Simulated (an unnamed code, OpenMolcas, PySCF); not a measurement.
# GaF2: results and run times by method

GaF2 has 3 atoms, and is taken here as neutral and with spin multiplicity 2. A run at the CCSD(T)/def2-SVP level (60 basis functions) finished in 2.8 s in the unnamed code, on 1 thread of an Arm Neoverse V2.

Neighbour distances: Ga–F 1.76 Å. Single points, run with the unnamed code. Settings: def2-SVP (60 functions); unrestricted. Each run used 1 thread of an Arm Neoverse V2.

| Method | Energy (hartree) | Correlation energy (hartree) | Wall time | Notes |
| --- | --- | --- | --- | --- |
| BLYP | −2124.23913 | – | 1.4 s |  |
| PBE | −2123.70193 | – | 1.4 s |  |
| r²SCAN | −2124.09030 | – | 3.9 s |  |
| HF | −2121.77304 | – | 0.60 s |  |
| B3LYP | −2124.22567 | – | 1.9 s |  |
| PBE0-D4 | −2123.73650 | – | 1.9 s |  |
| ωB97M-V | −2124.02647 | – | 9.0 s |  |
| B2PLYP | −2123.66889 | – | 2.4 s | 11 frozen orbitals |
| MP2 | −2122.33692 | −0.56388 | 0.64 s | 11 frozen orbitals |
| RPA@PBE | −2122.53014 | −0.81406 | 2.4 s | 11 frozen orbitals |
| CCSD(T) | −2122.34025 | −0.56721 | 2.8 s | 11 frozen orbitals |

No ratio to PBE is drawn for the higher levels, because of different settings or searches for a lower state. MP2 gives 99 % of the correlation energy of CCSD(T).

Neighbour distances: Ga–F 1.76 Å. Single points, computed with PySCF 2.14.0. Settings: def2-TZVPP (110 functions); unrestricted; density fitting. Hardware for each run: 1 thread of an Intel Xeon at 2.5 GHz (Skylake/Cascade Lake).

| Method | Energy (hartree) | Dipole (D) | Notes |
| --- | --- | --- | --- |
| PBE-D4 | −2124.20603 | 2.18 |  |
| r²SCAN-D4 | −2124.59171 | 2.31 |  |
| PBE0-D4 | −2124.23760 | 2.43 |  |
| PBE-QIDH | −2123.77752 | – | 16 frozen orbitals |

Another geometry was used too. Neighbour distances: Ga–F 1.84 Å. Single points with forces, run with OpenMolcas 26.06. Settings: unrestricted. Each one ran with 1 thread of an Arm Neoverse V2.

| Method | Basis | Energy (hartree) | Dipole (D) |
| --- | --- | --- | --- |
| PBE | pcseg-1 (55 functions) | −2123.86506 | 1.42 |
| r²SCAN | def2-SVPD (84 functions) | −2124.10355 | 1.61 |
| HF | def2-SVP (60 functions) | −2121.75633 | 1.66 |
| PBE0 | def2-SVP (60 functions) | −2123.72571 | 1.43 |

The CCSD(T)/def2-SVP run was launched with `dft run run.yaml --threads 1 --pin off --max-ram 3480MiB --events-out events.jsonl --progress --plain --runs-dir runs`.

Each time is the wall time of a single run on a host shared with other jobs, which makes it rough. The times of the unnamed code are those of a development build of December 2026. Unless noted, its times include a search for a lower state from other starts. Results belong to these settings; their convergence is not shown here.
